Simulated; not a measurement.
# How long does r²SCAN take for CH4Al2N?

CH4Al2N has 8 atoms, and is taken here as neutral and with spin multiplicity 2. A run at the r²SCAN-D4/def2-SVP level (84 basis functions) needed 3.6 s, on 2 threads of an Arm Neoverse V1. Every run below took under ten seconds.

Neighbour distances: Al–Al 2.61 Å, Al–N 1.98 to 2.00 Å, C–N 1.19 Å, Al–H 1.56 to 1.67 Å. Single points, computed with an electronic-structure code. Settings: unrestricted. Each one ran with 2 threads of an Arm Neoverse V1.
- r²SCAN-D4 (def2-SVP, 84 functions; no search from other starts): 3.6 s; energy −579.69912 hartree
- HF (STO-3G, 32 functions): 0.18 s; energy −571.39256 hartree

No cost ratio is given, since the runs differ in settings.

The r²SCAN-D4/def2-SVP run was launched with `dft run input.yaml --threads 2 --pin off --max-ram 4350MiB --events-out events.jsonl --progress --plain --runs-dir runs`.

Times are wall-clock times, each measured once on a shared host, where other jobs can slow it. The program was a development build of December 2026, and later builds may differ in speed. Unless noted, its times include a search for a lower state from other starts. The results hold for the settings shown, and need not be converged.
